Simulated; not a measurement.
# How long does r²SCAN take for Sr3Sn5?

The system is a crystal of composition Sr3Sn5. A relaxation of cell and atoms at the r²SCAN level (16 atoms, 6×6×4 k mesh) finished in 4.0 min, on 4 threads of an Arm Neoverse V2.

Starting cell: 16 atoms, space group Cmcm, edges of 6.896, 6.896 and 10.932 Å, angles of 90°, 90° and 77.9°, 31.76 Å³ per atom. Relaxations of cell and atoms, run with an electronic-structure code. Settings: a 6×6×4 k mesh; no spin polarisation. Each run used 4 threads of an Arm Neoverse V2.

| Method | Basis | Relaxed volume (Å³/atom) | Gap (eV) | Wall time |
| --- | --- | --- | --- | --- |
| PBE | PAW, 420 eV | 32.12 | none | 2.4 min |
| r²SCAN | PAW, 500 eV | 31.75 | none | 4.0 min |

No cost ratio is given, since the runs differ in settings.

The r²SCAN run was launched with `dft run input.yaml --threads 4 --pin off --max-ram 8192MiB --backend cpu --events-out ev --progress --plain --runs-dir out`.

Times are wall-clock times, each measured once on a shared host, where other jobs can slow it. The program was a development build of December 2026, and later builds may differ in speed. Results belong to these settings; their convergence is not shown here.
